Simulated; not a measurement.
# The cost of calculations on Al12N12H30

Al12N12H30 has 54 atoms, and is taken here with a charge of −1 and with spin multiplicity 2. A run at the PBE0-D4/def2-SVP level (534 basis functions) finished in 29 s, on one NVIDIA H100 GPU and 2 threads of an AMD EPYC 7R13 (Zen 3). Every run below took under a minute.

Neighbour distances: Al–Al 2.97 Å, Al–N 1.88 to 2.00 Å, Al–H 1.60 to 1.61 Å, N–H 1.03 to 1.04 Å. Single points, run with an electronic-structure code. Settings: def2-SVP (534 functions); unrestricted; no search from other starts; density fitting. Hardware for each run: one NVIDIA H100 GPU and 2 threads of an AMD EPYC 7R13 (Zen 3).
- PBE-D4 (started from an earlier run): 22 s; energy −3581.65870 hartree
- PBE0-D4: 29 s; energy −3582.02181 hartree

No ratio is drawn from the two times, since the runs differ in settings. The highest filled level lies above zero in at least one run, where the extra charge is then held only by the finite basis.

The PBE0-D4 run was launched with `dft run in.yaml --threads 2 --pin off --events-out ev --progress --plain --max-ram 32768MiB --backend cuda --devices 0, --max-vram 18GiB`.

Times are wall-clock times, each measured once on a shared host, where other jobs can slow it. Other jobs may have used the GPU too. The program was a development build of December 2026, and later builds may differ in speed. Results belong to these settings; their convergence is not shown here.
